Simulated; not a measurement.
C4H5ClN2 at 3 levels of theory: results, times and hardware

C4H5ClN2 (SMILES Cc1[nH]ncc1Cl) has 12 atoms, and is taken here as neutral and with spin multiplicity 1. A run at the CCSD(T)/def2-SVP level (127 basis functions) took 27 s, on 2 threads of an Intel Xeon at 2.7 GHz. Every run below took under a minute.

Neighbour distances include: C–Cl 1.73 Å, N–N 1.34 Å, C–N 1.33 to 1.36 Å, C–C 1.39 to 1.49 Å. Single points, run with an electronic-structure code. Each run used 2 threads of an Intel Xeon at 2.7 GHz.

Method   Basis                       Energy (hartree)  Correlation energy (hartree)  Wall time  Notes
MP2      def2-TZVPP (298 functions)  −724.10014        −1.24204                      15 s       11 frozen orbitals
CCSD(T)  def2-SVP (127 functions)    −723.48251        −1.07878                      27 s       11 frozen orbitals

No cost ratio is given, since the runs differ in settings.

Another geometry was used too. Neighbour distances include: C–Cl 1.71 Å, N–N 1.33 Å, C–N 1.32 to 1.35 Å, C–C 1.38 to 1.48 Å. Single point, run with an electronic-structure code. Settings: def2-SVP (127 functions); no search from other starts. r²SCAN-D4 took 2.9 s on 2 threads of an Intel Xeon at 2.7 GHz. Result: energy −724.60351 hartree.

The CCSD(T)/def2-SVP run was launched with:
    dft run input.yaml --threads 2 --pin off --max-ram 4350MiB --events-out events.jsonl --progress --plain --runs-dir runs

Times are wall-clock times, each measured once on a host shared with other jobs, which makes it rough. The times of the program are those of a development build of December 2026. Unless noted, its times include a search for a lower state from other starts. Results belong to these settings; their convergence is not shown here.
